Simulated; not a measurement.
# Timings for RuH2: PBE, CCSD(T) and more

RuH2 has 3 atoms, and is taken here with a charge of +1 and with spin multiplicity 4, which need not be its ground state. A run at the CCSD(T)/def2-TZVPP level (84 basis functions) took 83 s, on 1 thread of an AMD EPYC 7R13 (Zen 3).

Neighbour distances: Ru–H 1.69 Å. Single points, run with an electronic-structure code. Settings: unrestricted; core potential.

| Method | Basis | Energy (hartree) | Correlation energy (hartree) | Wall time | Hardware | Notes |
| --- | --- | --- | --- | --- | --- | --- |
| PBE | def2-SVP (41 functions) | −95.65418 | – | 10 s | 1 thread, AMD EPYC 7R13 (Zen 3) |  |
| r²SCAN | def2-SVP (41 functions) | −95.67649 | – | 17 s | 1 thread, AMD EPYC 7R13 (Zen 3) | also forces |
| HF | def2-SVP (41 functions) | −94.90668 | – | 1.8 s | 1 thread, AMD EPYC 7R13 (Zen 3) |  |
| B3LYP | def2-SVP (41 functions) | −95.66846 | – | 3.5 s | 1 thread, AMD EPYC 7R13 (Zen 3) |  |
| r²SCAN0 | def2-SVP (41 functions) | −95.62621 | – | 4.5 s | 1 thread, AMD EPYC 7R13 (Zen 3) |  |
| ωB97M-V | def2-SVP (41 functions) | −95.52232 | – | 74 s | 1 thread, AMD EPYC 7R13 (Zen 3) | also forces |
| B2PLYP | def2-SVP (41 functions) | −95.41571 | – | 15 s | 1 thread, AMD EPYC 7R13 (Zen 3) | 4 frozen orbitals |
| RPA@PBE | def2-SVP (41 functions) | −95.17132 | −0.31787 | 12 s | 1 thread, AMD EPYC 7R13 (Zen 3) | 4 frozen orbitals |
| CCSD(T) | def2-SVP (41 functions) | −95.08032 | −0.17364 | 20 s | 1 thread, AMD EPYC 7R13 (Zen 3) | 4 frozen orbitals; also forces |
| CCSD(T) | def2-TZVPP (84 functions) | −95.17017 | −0.23614 | 83 s | 1 thread, AMD EPYC 7R13 (Zen 3) | 4 frozen orbitals; also forces |
| CCSD(T) | def2-TZVPP (84 functions) | −95.17017 | −0.23614 | 27 s | 1 × NVIDIA H100 + 2 threads, AMD EPYC 7R13 (Zen 3) | 4 frozen orbitals |
| CCSDT(Q) | def2-SVP (41 functions) | −95.08364 | −0.17696 | 38 s | 1 thread, AMD EPYC 7R13 (Zen 3) | 4 frozen orbitals |

No ratio to PBE/def2-SVP is drawn for the higher levels, because of different hardware or settings or searches for a lower state. ⟨S²⟩ of the unrestricted determinant reaches 4.57, against 3.75 for a pure spin state. CCSDT(Q)/def2-SVP lies 3.32 millihartree below CCSD(T)/def2-SVP. The T1 diagnostic reaches 0.094, so coupled cluster is less dependable here than usual.

Another geometry was used too. Neighbour distances: Ru–H 1.56 Å. Single points, computed with an electronic-structure code. Settings: unrestricted; core potential.

| Method | Basis | Energy (hartree) | Wall time | Hardware | Notes |
| --- | --- | --- | --- | --- | --- |
| PBE | def2-SVP (41 functions) | −95.69375 | 16 s | 1 thread, AMD EPYC |  |
| r²SCAN | def2-QZVPP (148 functions) | −95.74967 | 12 s | 1 × NVIDIA H100 + 2 threads, AMD EPYC 7R13 (Zen 3) |  |
| PBE0 | def2-QZVPP (148 functions) | −95.69547 | 12 s | 1 × NVIDIA H100 + 2 threads, AMD EPYC 7R13 (Zen 3) |  |
| B2PLYP | def2-QZVPP (148 functions) | −95.52072 | 36 s | 1 × NVIDIA H100 + 2 threads, AMD EPYC 7R13 (Zen 3) | 4 frozen orbitals |

No ratio to PBE/def2-SVP is drawn for r²SCAN/def2-QZVPP, PBE0/def2-QZVPP or B2PLYP/def2-QZVPP, since the runs differ in hardware and settings.

The CCSD(T)/def2-TZVPP (CPU) run was launched with `dft run in.yaml --threads 1 --pin off --events-out ev --progress --plain --max-ram 4096MiB --backend cpu`.

Each time is the wall time of a single run on a shared host, where other jobs can slow it. Other jobs may have used the GPU too. The program was a development build of December 2026, and later builds may differ in speed. Unless noted, its times include a search for a lower state from other starts. Results belong to these settings; their convergence is not shown here.
